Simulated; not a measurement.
# How long does PBE0 take for Si2H5F?

Si2H5F (SMILES F[SiH2][SiH3]) has 8 atoms, and is taken here as neutral and with spin multiplicity 3, which need not be its ground state. A run at the PBE0/def2-TZVPD level (171 basis functions) took 31 s, on 1 thread of an Intel Xeon at 2.5 GHz (Skylake/Cascade Lake).

Neighbour distances: Si–Si 2.35 Å, Si–F 1.65 Å, Si–H 1.50 to 1.51 Å. Single point, run with an electronic-structure code. Settings: def2-TZVPD (171 functions); unrestricted. PBE0 took 31 s on 1 thread of an Intel Xeon at 2.5 GHz (Skylake/Cascade Lake). Result: energy −681.39802 hartree.

Another geometry was used too. Neighbour distances: Si–Si 2.30 Å, Si–F 1.62 Å, Si–H 1.46 to 1.47 Å. Single point, run with an electronic-structure code. Settings: def2-SVP (75 functions); unrestricted; no search from other starts. r²SCAN-D4 took 6.3 s on 1 thread of an Intel Xeon at 2.5 GHz (Skylake/Cascade Lake). Result: energy −681.29462 hartree.

The PBE0/def2-TZVPD run was launched with `dft run input.yaml --threads 1 --pin off --max-ram 2610MiB --events-out events.jsonl --progress --plain --runs-dir runs`.

Times are wall-clock times, each measured once on a host shared with other jobs, which makes it rough. The times of the program are those of a development build of December 2026. Unless noted, its times include a search for a lower state from other starts. Results belong to these settings; their convergence is not shown here.
